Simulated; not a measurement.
# The cost of calculations on BeHg2F4

The system is a crystal of composition BeHg2F4. A run at the r²SCAN level (14 atoms, 8×8×6 k mesh) needed 3.7 min, on 1 thread of an Intel Xeon Platinum 8259CL (Cascade Lake). Every run below took under five minutes.

Cell: 14 atoms, space group Cmcm, edges of 5.606, 5.606 and 7.200 Å, angles of 90°, 90° and 102.4°, 15.78 Å³ per atom. Single points with forces and stress, run with an electronic-structure code. Settings: no spin polarisation. Each run used 1 thread of an Intel Xeon Platinum 8259CL (Cascade Lake).

| Method | Basis | k mesh | Gap (eV) | Pressure (GPa) | Largest force (eV/Å) | Wall time |
| --- | --- | --- | --- | --- | --- | --- |
| PBE | PAW, 420 eV | 4×4×2 | 0.43 | 0.0 | 0.088 | 23 s |
| r²SCAN | PAW, 500 eV | 8×8×6 | 0.63 | −3.6 | 0.195 | 3.7 min |

No cost ratio is given, since the runs differ in settings.

The r²SCAN run was launched with `dft run input.yaml --threads 1 --pin off --max-ram 2560MiB --backend cpu --events-out ev --progress --plain --runs-dir out`.

Each time is the wall time of a single run on a shared host, where other jobs can slow it. The times of the program are those of a development build of December 2026. Gaps are read on the k mesh, which can miss the band edges. Results belong to these settings; their convergence is not shown here.
